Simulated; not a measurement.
# How long does CCSD(T) take for AlICl2?

AlICl2 has 4 atoms, and is taken here with a charge of +1 and with spin multiplicity 2. A run at the CCSD(T)/def2-SVP level (80 basis functions) needed 57 s, on 1 thread of an Arm Neoverse V1.

Neighbour distances: Al–I 2.44 Å, Al–Cl 2.07 Å. Single points, run with an electronic-structure code. Settings: def2-SVP (80 functions); unrestricted; core potential. Each run used 1 thread of an Arm Neoverse V1.

| Method | Energy (hartree) | Correlation energy (hartree) | Wall time | Notes |
| --- | --- | --- | --- | --- |
| BLYP | −1459.93955 | – | 33 s |  |
| PBE | −1459.47110 | – | 33 s |  |
| r²SCAN | −1460.02896 | – | 61 s |  |
| HF | −1457.06544 | – | 11 s |  |
| B3LYP | −1460.12886 | – | 32 s |  |
| HSE06 | −1459.56376 | – | 43 s |  |
| PBE0 | −1459.58556 | – | 26 s |  |
| PBE-QIDH | −1458.99727 | – | 44 s | 19 frozen orbitals |
| MP2 | −1457.47610 | −0.41067 | 13 s | 19 frozen orbitals |
| RPA@PBE | −1457.71527 | −0.71916 | 54 s | 19 frozen orbitals |
| CCSD(T) | −1457.52349 | −0.45805 | 57 s | 19 frozen orbitals |

No ratio to PBE is drawn for the higher levels, because of different settings or searches for a lower state. MP2 gives 90 % of the correlation energy of CCSD(T).

The CCSD(T) run was launched with `dft run run.yaml --threads 1 --pin off --max-ram 2610MiB --events-out events.jsonl --progress --plain --runs-dir runs`.

Each time is the wall time of a single run on a shared host, where other jobs can slow it. The times of the program are those of a development build of December 2026. Unless noted, its times include a search for a lower state from other starts. The results hold for the settings shown, and need not be converged.
